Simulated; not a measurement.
What PBE and r²SCAN cost for Zr7TiO16

The system is a periodic cell of composition Zr7TiO16. A relaxation of cell and atoms at the r²SCAN level (24 atoms, 2×4×4 k mesh) needed 3.1 min, on 8 threads of an Intel Xeon Platinum 8259CL (Cascade Lake). Every run below took under five minutes.

Starting cell: 24 atoms, space group P222, edges of 10.124, 5.062 and 5.203 Å, angles of 90°, 11.11 Å³ per atom. Relaxations of cell and atoms, computed with an electronic-structure code. Settings: a 2×4×4 k mesh; no spin polarisation.

Method  Basis                         Relaxed volume (Å³/atom)  Gap (eV)  Wall time  Hardware
PBE     PAW (an earlier set), 420 eV  11.36                     3.47      2.4 min    8 threads, Intel Xeon Platinum 8175M (Skylake)
PBEsol  PAW (an earlier set), 420 eV  10.94                     3.53      2.5 min    8 threads, Intel Xeon Platinum 8175M (Skylake)
r²SCAN  PAW (an earlier set), 500 eV  11.14                     3.96      3.1 min    8 threads, Intel Xeon Platinum 8259CL (Cascade Lake)

No ratio to PBE is drawn for r²SCAN, since the runs differ in hardware and settings.

The r²SCAN run was launched with:
    dft run input.yaml --threads 8 --pin off --max-ram 24576MiB --backend cpu --events-out ev --progress --plain --runs-dir out

Times are wall-clock times, each measured once on a shared host, where other jobs can slow it. The program was a development build of December 2026, and later builds may differ in speed. Gaps are read on the k mesh, which can miss the band edges. The results hold for the settings shown, and need not be converged.
